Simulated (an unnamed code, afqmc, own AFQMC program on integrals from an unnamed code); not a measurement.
# Timings for AlGeH4: PBE, CCSD(T) and more

AlGeH4 has 6 atoms, and is taken here as neutral and with spin multiplicity 4, which need not be its ground state. A run at the CCSD(T)/def2-QZVPP level (279 basis functions) finished in 16 s in the unnamed code, on one NVIDIA H100 GPU and 1 thread of an AMD EPYC 7R13 (Zen 3).

Neighbour distances: Al–Ge 2.66 Å, Ge–H 1.73 Å, Al–H 1.58 to 1.76 Å. Single points, computed with the unnamed code. Settings: unrestricted.

| Method | Basis | Energy (hartree) | Correlation energy (hartree) | Dipole (D) | Wall time | Hardware | Notes |
| --- | --- | --- | --- | --- | --- | --- | --- |
| PBE | cc-pVDZ (65 functions) | −2321.13475 | – | – | 14 s | 1 thread, Arm Neoverse V1 |  |
| r²SCAN | cc-pVDZ (65 functions) | −2321.55953 | – | 1.10 | 15 s | 1 thread, Arm Neoverse V1 | also forces |
| HF | cc-pVDZ (65 functions) | −2319.39815 | – | – | 2.7 s | 1 thread, Arm Neoverse V1 |  |
| B3LYP | cc-pVDZ (65 functions) | −2321.66147 | – | – | 3.9 s | 1 thread, Arm Neoverse V1 |  |
| CAM-B3LYP | cc-pVDZ (65 functions) | −2321.69951 | – | – | 4.4 s | 1 thread, Arm Neoverse V1 |  |
| r²SCAN0 | cc-pVDZ (65 functions) | −2321.53624 | – | – | 8.0 s | 1 thread, Arm Neoverse V1 |  |
| B2PLYP | cc-pVDZ (65 functions) | −2321.03869 | – | – | 4.5 s | 1 thread, Arm Neoverse V1 | 19 frozen orbitals |
| RPA@PBE | cc-pVDZ (65 functions) | −2319.69015 | −0.34762 | – | 19 s | 1 thread, Arm Neoverse V1 | 19 frozen orbitals |
| CCSD(T) | cc-pVDZ (65 functions) | −2319.58420 | −0.18605 | – | 12 s | 1 thread, Arm Neoverse V1 | 19 frozen orbitals; also forces |
| CCSD(T) | def2-QZVPP (279 functions) | −2319.72205 | −0.22840 | – | 16 s | 1 × NVIDIA H100 + 1 thread, AMD EPYC 7R13 (Zen 3) | 19 frozen orbitals |
| CCSDT(Q) | cc-pVDZ (65 functions) | −2319.58613 | −0.18798 | – | 64 s | 1 thread, Arm Neoverse V1 | 19 frozen orbitals |

No ratio to PBE/cc-pVDZ is drawn for the higher levels, because of different hardware or settings or searches for a lower state. CCSDT(Q)/cc-pVDZ lies 1.93 millihartree below CCSD(T)/cc-pVDZ.

The geometry is the same as above. Single point, computed with afqmc (an in-house AFQMC program). Settings: 6-31G (48 functions); unrestricted; 11 correlated electrons; integrals made beforehand. AFQMC/HF (phaseless, with the HF trial state; statistical error 0.48 millihartree) result: energy −2319.14417 hartree.

The CCSD(T)/def2-QZVPP run was launched with `dft run in.yaml --threads 1 --pin off --events-out ev --progress --plain --max-ram 24576MiB --backend cuda --devices 0, --max-vram 18GiB`.

Times are wall-clock times, each measured once on a host shared with other jobs, which makes it rough. Other jobs may have used the GPU too. The unnamed code was a development build of December 2026, and later builds may differ in speed. Unless noted, its times include a search for a lower state from other starts. Results belong to these settings; their convergence is not shown here.
